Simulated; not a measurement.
# How long does PBE0 take for C3H10InN?

C3H10InN (SMILES CC[CH2][InH][NH2]) has 15 atoms, and is taken here as neutral and with spin multiplicity 3, which need not be its ground state. A run at the PBE0/def2-SVPD level (192 basis functions) finished in 57 s, on 2 threads of an Arm Neoverse V2.

Neighbour distances include: In–N 2.02 Å, In–C 2.17 Å, C–C 1.52 to 1.53 Å, In–H 1.73 Å. Single point, run with an electronic-structure code. Settings: def2-SVPD (192 functions); unrestricted; core potential. PBE0 took 57 s on 2 threads of an Arm Neoverse V2. Result: energy −364.71269 hartree.

Another geometry was used too. Neighbour distances include: In–N 2.04 Å, In–C 2.24 Å, C–C 1.52 Å, In–H 1.75 Å. Single point, run with an electronic-structure code. Settings: def2-SVP (132 functions); unrestricted; no search from other starts; core potential. r²SCAN-D4 took 9.3 s on 2 threads of an Arm Neoverse V2. Result: energy −364.88328 hartree.

The PBE0/def2-SVPD run was launched with `dft run input.yaml --threads 2 --pin off --max-ram 6090MiB --events-out events.jsonl --progress --plain --runs-dir runs`.

Times are wall-clock times, each measured once on a host shared with other jobs, which makes it rough. The times of the program are those of a development build of December 2026. Unless noted, its times include a search for a lower state from other starts. The results hold for the settings shown, and need not be converged.
